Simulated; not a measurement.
# What PBE and RPA@PBE cost for Au4

Au4 has 4 atoms, and is taken here with a charge of +1 and with spin multiplicity 4, which need not be its ground state. A run at the RPA@PBE/def2-TZVP level (160 basis functions) took 12 s, on 4 threads of an Arm Neoverse V1, building on an earlier run.

Neighbour distances: Au–Au 2.69 Å. Single points, run with an electronic-structure code. Settings: def2-TZVP (160 functions); unrestricted; no search from other starts; core potential; started from an earlier run. Each one ran with 4 threads of an Arm Neoverse V1.

| Method | Energy (hartree) | Correlation energy (hartree) | Wall time | Notes |
| --- | --- | --- | --- | --- |
| PBE-D4 | −542.84555 | – | 5.5 s |  |
| revPBE-D4 | −543.02809 | – | 6.0 s |  |
| r²SCAN-D4 | −542.90254 | – | 12 s |  |
| HSE06-D4 | −542.63545 | – | 11 s |  |
| LC-ωPBE | −542.67421 | – | 22 s |  |
| PBE0-D4 | −542.63571 | – | 13 s |  |
| B2PLYP | −541.86631 | – | 24 s | no frozen orbitals |
| MP2 | −540.54528 | −1.66035 | 9.0 s | no frozen orbitals |
| RPA@PBE | −540.94388 | −2.18084 | 12 s | no frozen orbitals |

No ratio to PBE-D4 is drawn for the higher levels, because of a start from an earlier run.

The RPA@PBE run was launched with `dft run in.yaml --threads 4 --pin off --events-out ev --progress --plain --max-ram 3916MiB`.

Times are wall-clock times, each measured once on a host shared with other jobs, which makes it rough. The program was a development build of December 2026, and later builds may differ in speed. Results belong to these settings; their convergence is not shown here.
